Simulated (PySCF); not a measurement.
# Timings for HfSF: revPBE and B3LYP

HfSF has 3 atoms, and is taken here with a charge of +1 and with spin multiplicity 1. A run at the B3LYP level (64 basis functions) needed 1.4 s in PySCF, on 2 threads of an Arm Neoverse V1, building on an earlier run. Every run below took under ten seconds.

Neighbour distances: Hf–S 2.16 Å, Hf–F 1.86 Å. Single points with forces, computed with PySCF 2.14.0. Settings: Hf def2-SVP with ECP60, S def2-SVP, F def2-SVP (64 functions); density fitting; started from an earlier run. Hardware for each run: 2 threads of an Arm Neoverse V1.
- revPBE: 1.6 s; energy −545.59194 hartree, HOMO–LUMO gap 1.79 eV
- B3LYP: 1.4 s; energy −545.66416 hartree, HOMO–LUMO gap 3.03 eV

No ratio is drawn from the two times, because of a start from an earlier run.

The B3LYP run was launched with `OMP_NUM_THREADS=2 python run.py`.

Times are wall-clock times, each measured once on a shared host, where other jobs can slow it. Results belong to these settings; their convergence is not shown here.
